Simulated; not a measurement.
# Si5 at 4 levels of theory: results, times and hardware

Si5 has 5 atoms, and is taken here with a charge of +1 and with spin multiplicity 2. A run at the CCSD(T)/def2-TZVPP level (210 basis functions) needed 11 min, on 4 threads of an Arm Neoverse V2, building on an earlier run.

Neighbour distances: Si–Si 2.30 to 2.49 Å. Single points, computed with an electronic-structure code. Settings: unrestricted; no search from other starts. Each one ran with 4 threads of an Arm Neoverse V2.

| Method | Basis | Energy (hartree) | Correlation energy (hartree) | Wall time | Notes |
| --- | --- | --- | --- | --- | --- |
| PBE-D4 | def2-TZVP (185 functions) | −1446.44284 | – | 3.4 s | started from an earlier run |
| r²SCAN-D4 | def2-TZVP (185 functions) | −1447.00837 | – | 11 s | started from an earlier run |
| PBE0-D4 | def2-TZVP (185 functions) | −1446.54607 | – | 7.0 s |  |
| CCSD(T) | def2-TZVPP (210 functions) | −1444.89295 | −0.58753 | 11 min | 25 frozen orbitals; started from an earlier run |

No ratio to PBE-D4/def2-TZVP is drawn for r²SCAN-D4/def2-TZVP, PBE0-D4/def2-TZVP or CCSD(T)/def2-TZVPP, because of different settings or a start from an earlier run. ⟨S²⟩ of the unrestricted determinant reaches 1.25, against 0.75 for a pure spin state. The T1 diagnostic reaches 0.062, so coupled cluster is less dependable here than usual.

The CCSD(T)/def2-TZVPP run was launched with `dft run in.yaml --threads 4 --pin off --events-out ev --progress --plain --max-ram 4787MiB`.

Each time is the wall time of a single run on a host shared with other jobs, which makes it rough. The program was a development build of December 2026, and later builds may differ in speed. Results belong to these settings; their convergence is not shown here.
